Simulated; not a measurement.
# The cost of calculations on Cs7

Cs7 has 7 atoms, and is taken here as neutral and with spin multiplicity 2. A run at the PBE0/def2-TZVP level (203 basis functions) took 31 s, on 4 threads of an Arm Neoverse V2, building on an earlier run. Every run below took under five minutes.

Neighbour distances: Cs–Cs 5.16 to 5.62 Å. Single points, run with an electronic-structure code. Settings: def2-TZVP (203 functions); unrestricted; no search from other starts; core potential; started from an earlier run. Each one ran with 4 threads of an Arm Neoverse V2.

| Method | Energy (hartree) | Dipole (D) | Wall time | Notes |
| --- | --- | --- | --- | --- |
| PBE | −141.13579 | 0.33 | 18 s | also forces |
| r²SCAN | −141.12958 | – | 2.4 min |  |
| PBE0 | −141.07665 | – | 31 s |  |

No ratio to PBE is drawn for r²SCAN or PBE0, since the runs differ in settings. ⟨S²⟩ of the unrestricted determinant reaches 1.40, against 0.75 for a pure spin state.

The PBE0 run was launched with `dft run in.yaml --threads 4 --pin off --events-out ev --progress --plain --max-ram 4787MiB`.

Each time is the wall time of a single run on a shared host, where other jobs can slow it. The times of the program are those of a development build of December 2026. Results belong to these settings; their convergence is not shown here.
